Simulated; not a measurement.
# Cd5S6 at 3 levels of theory: results, times and hardware

Cd5S6 has 11 atoms, and is taken here as neutral and with spin multiplicity 3, which need not be its ground state. A run at the PBE0-D4/def2-SVP level (263 basis functions) finished in 44 s, on 4 threads of an Intel Xeon 6975P-C (Granite Rapids). Every run below took under five minutes.

Neighbour distances: Cd–Cd 3.17 to 3.32 Å, Cd–S 2.36 to 2.41 Å, S–S 2.10 to 2.15 Å. Single points, run with an electronic-structure code. Settings: def2-SVP (263 functions); unrestricted; no search from other starts; core potential. Each run used 4 threads of an Intel Xeon 6975P-C (Granite Rapids).

| Method | Energy (hartree) | Wall time | Notes |
| --- | --- | --- | --- |
| PBE-D4 | −3226.25906 | 16 s | started from an earlier run |
| r²SCAN-D4 | −3227.35753 | 66 s | started from an earlier run |
| PBE0-D4 | −3226.36517 | 44 s |  |

No ratio to PBE-D4 is drawn for r²SCAN-D4 or PBE0-D4, because of different settings or a start from an earlier run.

The PBE0-D4 run was launched with `dft run in.yaml --threads 4 --pin off --events-out ev --progress --plain --max-ram 6963MiB`.

Times are wall-clock times, each measured once on a host shared with other jobs, which makes it rough. The times of the program are those of a development build of December 2026. The results hold for the settings shown, and need not be converged.
